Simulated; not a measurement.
# TaSi3H9SO3 at 9 levels of theory: results, times and hardware

TaSi3H9SO3 has 17 atoms, and is taken here as neutral and with spin multiplicity 1. A run at the CCSD(T)/def2-SVP level (191 basis functions) took 21 s, on one NVIDIA H100 GPU and 2 threads of an AMD EPYC 7R13 (Zen 3), building on an earlier run. Every run below took under a minute.

Neighbour distances include: Ta–S 2.19 Å, Ta–Si 3.51 Å, Ta–O 1.90 Å, Si–O 1.68 Å. Single points, run with an electronic-structure code. Settings: no search from other starts; core potential; started from an earlier run. Each one ran with one NVIDIA H100 GPU and 2 threads of an AMD EPYC 7R13 (Zen 3).

| Method | Basis | Energy (hartree) | Correlation energy (hartree) | HOMO–LUMO gap (eV) | Dipole (D) | Wall time | Notes |
| --- | --- | --- | --- | --- | --- | --- | --- |
| PBE-D4 | def2-TZVP (335 functions) | −1554.45434 | – | 4.21 | – | 14 s |  |
| r²SCAN-D4 | def2-TZVP (335 functions) | −1555.10628 | – | 4.61 | – | 13 s |  |
| HF | def2-TZVP (335 functions) | −1551.08125 | – | 11.77 | – | 15 s |  |
| CAM-B3LYP-D4 | def2-TZVP (335 functions) | −1555.21176 | – | 8.50 | – | 18 s |  |
| HSE06-D4 | def2-TZVP (335 functions) | −1554.48419 | – | 5.39 | 2.72 | 20 s | also forces |
| PBE0-D4 | def2-TZVP (335 functions) | −1554.52348 | – | 6.16 | – | 17 s |  |
| MP2 | def2-TZVP (335 functions) | −1552.66177 | −1.58051 | – | – | 17 s | 23 frozen orbitals |
| RPA@PBE | def2-TZVP (335 functions) | −1553.47036 | −2.53265 | – | – | 17 s | 23 frozen orbitals |
| CCSD(T) | def2-SVP (191 functions) | −1551.69614 | −1.37181 | – | – | 21 s | 23 frozen orbitals |

No ratio to PBE-D4/def2-TZVP is drawn for the higher levels, because of different settings or a start from an earlier run.

The CCSD(T)/def2-SVP run was launched with `dft run in.yaml --threads 2 --pin off --events-out ev --progress --plain --max-ram 32768MiB --backend cuda --devices 0, --max-vram 18GiB`.

Each time is the wall time of a single run on a host shared with other jobs, which makes it rough. Other jobs may have used the GPU too. The times of the program are those of a development build of December 2026. The results hold for the settings shown, and need not be converged.
